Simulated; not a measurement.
# How long does PBE0 take for C6H13CuN2?

C6H13CuN2 has 22 atoms, and is taken here with a charge of +1 and with spin multiplicity 2. A run at the PBE0-D4/def2-TZVP level (371 basis functions) took 3.6 s, on one NVIDIA H100 GPU and 2 threads of an AMD EPYC 7R13 (Zen 3). Every run below took under ten seconds.

Neighbour distances include: Cu–N 2.00 to 2.01 Å, Cu–C 1.99 to 2.41 Å, C–N 1.34 to 1.44 Å, C–C 1.41 to 1.51 Å. Single points, computed with an electronic-structure code. Settings: def2-TZVP (371 functions); unrestricted; no search from other starts. Each run used one NVIDIA H100 GPU and 2 threads of an AMD EPYC 7R13 (Zen 3).

| Method | Energy (hartree) | Wall time | Notes |
| --- | --- | --- | --- |
| PBE-D4 | −1985.70954 | 4.0 s | started from an earlier run |
| CAM-B3LYP-D4 | −1986.30310 | 7.5 s | started from an earlier run |
| PBE0-D4 | −1985.72772 | 3.6 s |  |

No ratio to PBE-D4 is drawn for CAM-B3LYP-D4 or PBE0-D4, because of different settings or a start from an earlier run.

The PBE0-D4 run was launched with `dft run in.yaml --threads 2 --pin off --events-out ev --progress --plain --max-ram 22528MiB --backend cuda --devices 0, --max-vram 18GiB`.

Each time is the wall time of a single run on a shared host, where other jobs can slow it. Other jobs may have used the GPU too. The program was a development build of December 2026, and later builds may differ in speed. Results belong to these settings; their convergence is not shown here.
